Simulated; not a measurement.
The cost of calculations on SnGe3O8

The system is a crystal of composition SnGe3O8. A run at the HSE06 level (12 atoms, 4×4×4 k mesh) needed 1.7 min, on one NVIDIA H100 GPU and 2 threads of an AMD EPYC 7R13 (Zen 3).

Cell: 12 atoms, space group Cmmm, edges of 4.497, 4.497 and 5.920 Å, angles of 90°, 90° and 90.8°, 9.98 Å³ per atom. Single points with forces, stress and bands on a path, computed with an electronic-structure code. Settings: no spin polarisation. Each one ran with one NVIDIA H100 GPU and 2 threads of an AMD EPYC 7R13 (Zen 3).

Method  Basis        k mesh  Gap (eV)  Pressure (GPa)  Largest force (eV/Å)  Wall time  Notes
PBE     PAW, 420 eV  6×6×4   1.40      10.0            0.103                 15 s       also fields on a grid
r²SCAN  PAW, 500 eV  6×6×4   2.09      0.0             0.000                 21 s
HSE06   PAW, 420 eV  4×4×4   3.27      −1.4            0.087                 1.7 min    also fields on a grid
PBE0    PAW, 420 eV  4×4×4   3.99      −1.5            0.087                 94 s

No ratio to PBE is drawn for r²SCAN, HSE06 or PBE0, since the runs differ in settings.

Starting cell: 12 atoms, space group Cmmm, edges of 4.572, 4.572 and 5.992 Å, angles of 90°, 90° and 90.8°, 10.44 Å³ per atom. Relaxations of cell and atoms, run with an electronic-structure code. Settings: a 6×6×4 k mesh; no spin polarisation. Each one ran with one NVIDIA H100 GPU and 2 threads of an AMD EPYC 7R13 (Zen 3).

Method  Basis        Relaxed volume (Å³/atom)  Gap (eV)  Wall time
PBEsol  PAW, 420 eV  10.09                     1.18      11 s
r²SCAN  PAW, 500 eV  9.98                      2.09      11 s

No ratio is drawn from the two times, since the runs differ in settings.

Each time is the wall time of a single run on a shared host, where other jobs can slow it. Other jobs may have used the GPU too. The times of the program are those of a development build of December 2026. Gaps are read on the k mesh, which can miss the band edges. Results belong to these settings; their convergence is not shown here.
